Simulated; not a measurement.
# What HF and r²SCAN cost for CH5LiOSi

CH5LiOSi has 9 atoms, and is taken here as neutral and with spin multiplicity 1. A run at the r²SCAN-D4/def2-SVP level (80 basis functions) took 4.8 s, on 1 thread of an Arm Neoverse N1. Every run below took under ten seconds.

Neighbour distances include: Si–O 1.64 Å, Si–C 1.84 Å, C–O 1.46 Å, Li–O 1.81 Å. Single points, run with an electronic-structure code. Each one ran with 1 thread of an Arm Neoverse N1.

| Method | Basis | Energy (hartree) | Wall time | Notes |
| --- | --- | --- | --- | --- |
| r²SCAN-D4 | def2-SVP (80 functions) | −412.99301 | 4.8 s | no search from other starts |
| HF | STO-3G (29 functions) | −407.06334 | 0.31 s |  |

No ratio is drawn from the two times, since the runs differ in settings.

The r²SCAN-D4/def2-SVP run was launched with `dft run input.yaml --threads 1 --pin off --max-ram 2610MiB --events-out events.jsonl --progress --plain --runs-dir runs`.

Times are wall-clock times, each measured once on a shared host, where other jobs can slow it. The program was a development build of December 2026, and later builds may differ in speed. Unless noted, its times include a search for a lower state from other starts. The results hold for the settings shown, and need not be converged.
